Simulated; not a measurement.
# C2H10ClFSi3 at 3 levels of theory: results, times and hardware

C2H10ClFSi3 (SMILES CC[Si](F)([SiH3])[SiH2]Cl) has 17 atoms, and is taken here as neutral and with spin multiplicity 1. A run at the CCSD(T)/def2-SVP level (164 basis functions) took 47 s, on 4 threads of an Arm Neoverse V1.

Neighbour distances include: Si–Cl 2.10 Å, Si–Si 2.35 Å, Si–F 1.65 Å, Si–C 1.88 Å. Single points, computed with an electronic-structure code. Each run used 4 threads of an Arm Neoverse V1.
- MP2 (def2-TZVPP, 401 functions; 23 frozen orbitals): 20 s; energy −1508.69382 hartree, correlation energy −1.15947 hartree
- CCSD(T) (def2-SVP, 164 functions; 23 frozen orbitals): 47 s; energy −1507.86583 hartree, correlation energy −1.01690 hartree

No ratio is drawn from the two times, since the runs differ in settings.

Another geometry was used too. Neighbour distances include: Si–Cl 2.03 Å, Si–Si 2.32 to 2.33 Å, Si–F 1.64 Å, Si–C 1.92 Å. Single point, computed with an electronic-structure code. Settings: def2-SVP (164 functions); no search from other starts. r²SCAN-D4 took 3.6 s on 4 threads of an Arm Neoverse V1. Result: energy −1510.09818 hartree.

The CCSD(T)/def2-SVP run was launched with `dft run input.yaml --threads 4 --pin off --max-ram 7830MiB --events-out events.jsonl --progress --plain --runs-dir runs`.

Times are wall-clock times, each measured once on a host shared with other jobs, which makes it rough. The program was a development build of December 2026, and later builds may differ in speed. Unless noted, its times include a search for a lower state from other starts. The results hold for the settings shown, and need not be converged.
